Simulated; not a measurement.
CH9AlSi2 at 11 levels of theory: results, times and hardware

CH9AlSi2 (SMILES [CH3][AlH][SiH2][SiH3]) has 13 atoms, and is taken here as neutral and with spin multiplicity 1. A run at the CCSD(T)/def2-TZVPP level (283 basis functions) needed 2.1 min, on 4 threads of an Arm Neoverse V1. Every run below took under five minutes.

Neighbour distances include: Si–Si 2.34 Å, Al–Si 2.46 Å, Al–C 1.95 Å, Si–H 1.49 Å. Single points, computed with an electronic-structure code. Each run used 4 threads of an Arm Neoverse V1.

Method     Basis                       Energy (hartree)  Correlation energy (hartree)  HOMO–LUMO gap (eV)  Dipole (D)  Wall time  Notes
BLYP-D4    def2-TZVPP (283 functions)  −864.93775        –                             3.64                –           2.2 s
revPBE-D4  def2-TZVPP (283 functions)  −864.80130        –                             3.72                –           2.2 s
B97M-V     def2-TZVPP (283 functions)  −864.76188        –                             4.02                –           10 s
r²SCAN-D4  def2-TZVPP (283 functions)  −864.85259        –                             4.12                0.98        6.0 s      also forces
HSE06-D4   def2-TZVPP (283 functions)  −864.53142        –                             4.69                –           4.0 s
LC-ωPBE    def2-TZVPP (283 functions)  −864.67422        –                             9.99                –           3.3 s
PBE0-D4    def2-TZVPP (283 functions)  −864.55479        –                             5.45                –           3.6 s
B2PLYP     def2-TZVPP (283 functions)  −864.55124        –                             –                   –           6.5 s      16 frozen orbitals
MP2        def2-QZVPP (537 functions)  −863.50096        −0.55146                      –                   –           27 s       16 frozen orbitals
RPA@PBE    def2-TZVPP (283 functions)  −863.87136        −1.00584                      –                   –           6.0 s      16 frozen orbitals
CCSD(T)    def2-TZVPP (283 functions)  −863.53291        −0.61015                      –                   –           2.1 min    16 frozen orbitals

At the same numerical settings on the same kind of machine, B2PLYP/def2-TZVPP took about 3.0 times as long as BLYP-D4/def2-TZVPP, RPA@PBE/def2-TZVPP about 2.7 times and CCSD(T)/def2-TZVPP about 58 times. No ratio to BLYP-D4/def2-TZVPP is drawn for r²SCAN-D4/def2-TZVPP or MP2/def2-QZVPP, since the runs differ in settings.

The CCSD(T)/def2-TZVPP run was launched with:
    dft run in.yaml --threads 4 --pin off --events-out ev --progress --plain --max-ram 10444MiB

Times are wall-clock times, each measured once on a shared host, where other jobs can slow it. The program was a development build of December 2026, and later builds may differ in speed. Unless noted, its times include a search for a lower state from other starts. The results hold for the settings shown, and need not be converged.
